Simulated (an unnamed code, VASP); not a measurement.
# SrCdI4: PBEsol and r²SCAN

The system is a crystal of composition SrCdI4. A relaxation of cell and atoms at the r²SCAN+rVV10 level (6 atoms, 4×4×6 k mesh) finished in 90 s in the unnamed code, on 2 threads of an AMD EPYC 7R13 (Zen 3).

Starting cell: 6 atoms, space group Cmmm, edges of 7.391, 7.391 and 4.537 Å, angles of 90°, 90° and 89.7°, 41.30 Å³ per atom. Relaxation of cell and atoms, run with the unnamed code. Settings: plane waves to 500 eV with PAW; a 4×4×6 k mesh; no spin polarisation. r²SCAN+rVV10 took 90 s on 2 threads of an AMD EPYC 7R13 (Zen 3). Result: relaxed volume 41.96 Å³/atom, gap 2.02 eV.

The cell is the same as at the start above. Single point with forces and stress, computed with VASP 6.6.1. Settings: plane waves to 500 eV with PAW (Cd, I, Sr_sv); a 4×4×4 k mesh; no spin polarisation; PBEsol with 1 MPI rank on an AMD EPYC (Zen 5). Result: gap 1.49 eV, pressure 0.1 GPa, largest force 0.018 eV/Å.

The r²SCAN+rVV10 run was launched with `dft run input.yaml --threads 2 --pin off --max-ram 29491MiB --backend cpu --events-out ev --progress --plain --runs-dir out`.

Each time is the wall time of a single run on a shared host, where other jobs can slow it. The times of the unnamed code are those of a development build of December 2026. Gaps are read on the k mesh, which can miss the band edges. Results belong to these settings; their convergence is not shown here.
